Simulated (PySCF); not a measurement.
# What HCTH407 and PBE0 cost for C6H6F3N

C6H6F3N (SMILES CC(=CC#N)CC(F)(F)F) has 16 atoms, and is taken here as neutral and with spin multiplicity 1. An NMR calculation at the PBE0/pcSseg-1 level (200 basis functions) needed 30 s in PySCF, on 1 thread of an Arm Neoverse V1. Every run below took under a minute.

Neighbour distances: C–F 1.34 Å, C–N 1.15 Å, C–C 1.34 to 1.52 Å, C–H 1.08 to 1.09 Å. NMR calculations, run with PySCF 2.14.0 (with in-house routines). Settings: density fitting. Each one ran with 1 thread of an Arm Neoverse V1.

| Method | Basis | Mean C shielding (ppm) | Mean H shielding (ppm) | HOMO–LUMO gap (eV) | Wall time | Notes |
| --- | --- | --- | --- | --- | --- | --- |
| HCTH407 | IGLO-II (256 functions) | 89.0 | 29.01 | 4.47 | 56 s |  |
| PBE0 | pcSseg-1 (200 functions) | 86.9 | 28.58 | 6.47 | 30 s | also field gradients |

No cost ratio is given, since the runs differ in settings.

Times are wall-clock times, each measured once on a shared host, where other jobs can slow it. Results belong to these settings; their convergence is not shown here.
